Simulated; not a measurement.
LaN at 3 levels of theory: results, times and hardware

The system is a crystal of composition LaN. A run at the r²SCAN level (2 atoms, 12×12×10 k mesh) needed 6.4 s, on 2 threads of an Arm Neoverse V2. Every run below took under ten seconds.

Cell: 2 atoms, space group P-6m2, edges of 3.567, 3.567 and 3.248 Å, angles of 90°, 90° and 120°, 17.89 Å³ per atom. Single points with forces, stress and populations, computed with an electronic-structure code. Settings: a 12×12×10 k mesh; no spin polarisation. Hardware for each run: 2 threads of an Arm Neoverse V2.

Method  Basis        Gap (eV)  Pressure (GPa)  Wall time  Notes
LDA     PAW, 420 eV  none      −7.3            2.8 s
PBEsol  PAW, 420 eV  none      −4.5            3.1 s
r²SCAN  PAW, 500 eV  none      −0.7            6.4 s      also fields on a grid

No ratio to LDA is drawn for r²SCAN, since the runs differ in settings.

The r²SCAN run was launched with:
    dft run input.yaml --threads 2 --pin off --max-ram 2662MiB --backend cpu --events-out ev --progress --plain --runs-dir out

Times are wall-clock times, each measured once on a shared host, where other jobs can slow it. The times of the program are those of a development build of December 2026. The results hold for the settings shown, and need not be converged.
